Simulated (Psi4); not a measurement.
# The cost of calculations on AlNH3Cl

AlNH3Cl has 6 atoms, and is taken here with a charge of +1 and with spin multiplicity 2. A run at the CCSD(T)/6-311+G** level (100 basis functions) finished in 4.0 min in Psi4, on 1 thread of an Intel Xeon 6975P-C (Granite Rapids). Every run below took under five minutes.

Neighbour distances: Al–Cl 2.10 Å, Al–N 1.76 Å, Al–H 1.57 Å, N–H 1.01 Å. Single points, run with Psi4 1.11. Settings: 6-311+G** (100 functions); unrestricted.

| Method | Energy (hartree) | Correlation energy (hartree) | Wall time | Hardware | Notes |
| --- | --- | --- | --- | --- | --- |
| PBE | −758.55808 | – | 1.7 min | 1 thread, Intel Xeon 6975P-C (Granite Rapids) | also forces |
| TPSS | −759.00573 | – | 68 s | 1 thread, Intel Xeon 6975P-C (Granite Rapids) | also forces |
| r²SCAN | −758.86349 | – | 40 s | 1 thread, Intel Xeon 6975P-C (Granite Rapids) |  |
| ωB97X | −758.87753 | – | 93 s | 1 thread, Intel Xeon at 2.5 GHz (Skylake/Cascade Lake) |  |
| B2PLYP | −758.59057 | – | 76 s | 1 thread, Intel Xeon at 2.5 GHz (Skylake/Cascade Lake) | 11 frozen orbitals; density fitting for correlation |
| CCSD(T) | −757.77116 | −0.40881 | 4.0 min | 1 thread, Intel Xeon 6975P-C (Granite Rapids) | 11 frozen orbitals |

With matching settings and hardware, TPSS took about 0.66 times as long as PBE. A ratio under one can come from fewer iterations or a quieter host. No ratio to PBE is drawn for the other higher levels, since the runs differ in hardware or settings. The T1 diagnostic reaches 0.065, so coupled cluster is less dependable here than usual.

The CCSD(T) run was launched with `python job.py`.

Times are wall-clock times, each measured once on a shared host, where other jobs can slow it. The results hold for the settings shown, and need not be converged.
